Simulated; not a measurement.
# Timings for WNH4F5: PBE and PBE0

WNH4F5 has 11 atoms, and is taken here as neutral and with spin multiplicity 1. A geometry optimisation at the PBE0-D4/def2-SVP level (136 basis functions) finished in 47 s, on 4 threads of an Arm Neoverse V2. Every run below took under a minute.

Neighbour distances at the start: W–F 1.85 to 1.86 Å, W–H 1.68 Å, N–H 1.01 to 1.03 Å. No bond of normal length joins WHF5 and NH3, which come within 2.13 Å. Geometry optimisation, computed with an electronic-structure code. Settings: def2-SVP (136 functions); core potential. PBE0-D4 took 47 s on 4 threads of an Arm Neoverse V2. Result: energy −622.72209 hartree, dipole 4.81 D.

Neighbour distances at the start: W–F 1.87 to 1.88 Å, W–H 1.72 Å, N–H 1.02 to 1.04 Å. No bond of normal length joins WHF5 and NH3, which come within 1.87 Å. Geometry optimisation, run with an electronic-structure code. Settings: def2-SVP (136 functions); core potential. PBE took 40 s on 4 threads of an Arm Neoverse V1. Result: energy −622.79684 hartree, dipole 5.94 D.

The PBE0-D4 run was launched with `dft run input.yaml --threads 4 --pin off --max-ram 5120MiB --backend cpu --events-out ev --progress --plain --runs-dir out`.

Times are wall-clock times, each measured once on a host shared with other jobs, which makes it rough. The times of the program are those of a development build of December 2026. Unless noted, its times include a search for a lower state from other starts. The results hold for the settings shown, and need not be converged.
